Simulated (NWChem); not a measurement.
# The cost of calculations on CH5FSSiSn

CH5FSSiSn (SMILES F[SiH2][SnH]1[CH2][S]1) has 10 atoms, and is taken here as neutral and with spin multiplicity 1. A run at the CCSD/STO-3G level (60 basis functions) finished in 53 s in NWChem, on 1 thread of an Intel Xeon Platinum 8488C (Sapphire Rapids). Every run below took under five minutes.

Neighbour distances include: Sn–S 2.41 Å, Sn–Si 2.54 Å, Sn–C 2.13 Å, Si–F 1.60 Å. Single points, computed with NWChem 7.3.0. Hardware for each run: 1 thread of an Intel Xeon Platinum 8488C (Sapphire Rapids).

| Method | Basis | Energy (hartree) | Correlation energy (hartree) | HOMO–LUMO gap (eV) | Dipole (D) | Wall time | Notes |
| --- | --- | --- | --- | --- | --- | --- | --- |
| HF | 3-21G (85 functions) | −6818.71872 | – | 10.07 | 2.46 | 22 s | also forces |
| CAM-B3LYP | 3-21G (85 functions) | −6823.37534 | – | 7.19 | 2.10 | 71 s | also forces |
| MP2 | STO-3G (60 functions) | −6780.62913 | −0.16874 | – | – | 30 s | 30 frozen orbitals; also forces |
| CCSD | STO-3G (60 functions) | −6780.68189 | −0.22150 | – | – | 53 s | 30 frozen orbitals |

No ratio to HF/3-21G is drawn for CAM-B3LYP/3-21G, MP2/STO-3G or CCSD/STO-3G, since the runs differ in settings. MP2/STO-3G gives 76 % of the correlation energy of CCSD/STO-3G.

The CCSD/STO-3G run was launched with `nwchem ch5fssisn.nw > ch5fssisn.out`.

Times are wall-clock times, each measured once on a shared host, where other jobs can slow it. Results belong to these settings; their convergence is not shown here.
